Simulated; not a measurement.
# Timings for C4H10B2: r²SCAN, CCSD(T) and more

C4H10B2 has 16 atoms, and is taken here as neutral and with spin multiplicity 1. A run at the CCSD(T)/def2-SVP level (134 basis functions) needed 8.4 s, on 2 threads of an Intel Xeon 6975P-C (Granite Rapids).

Neighbour distances: C–C 1.54 to 1.63 Å, B–C 1.51 to 1.60 Å, C–H 1.10 to 1.12 Å, B–H 1.21 to 1.28 Å. Single points, computed with an electronic-structure code. Hardware for each run: 2 threads of an Intel Xeon 6975P-C (Granite Rapids).
- MP2 (def2-TZVPP, 326 functions; 6 frozen orbitals): 7.2 s; energy −207.54001 hartree, correlation energy −0.90744 hartree
- CCSD(T) (def2-SVP, 134 functions; 6 frozen orbitals): 8.4 s; energy −207.25977 hartree, correlation energy −0.84697 hartree

No ratio is drawn from the two times, since the runs differ in settings.

Another geometry was used too. Neighbour distances: C–C 1.55 Å, B–C 1.56 Å, C–H 1.09 to 1.10 Å, B–H 1.17 Å. Single point, computed with an electronic-structure code. Settings: def2-SVP (134 functions); no search from other starts. r²SCAN-D4 took 1.3 s on 2 threads of an Intel Xeon 6975P-C (Granite Rapids). Result: energy −207.75671 hartree, HOMO–LUMO gap 4.69 eV.

The CCSD(T)/def2-SVP run was launched with `dft run input.yaml --threads 2 --pin off --max-ram 5220MiB --events-out events.jsonl --progress --plain --runs-dir runs`.

Each time is the wall time of a single run on a shared host, where other jobs can slow it. The times of the program are those of a development build of December 2026. Unless noted, its times include a search for a lower state from other starts. Results belong to these settings; their convergence is not shown here.
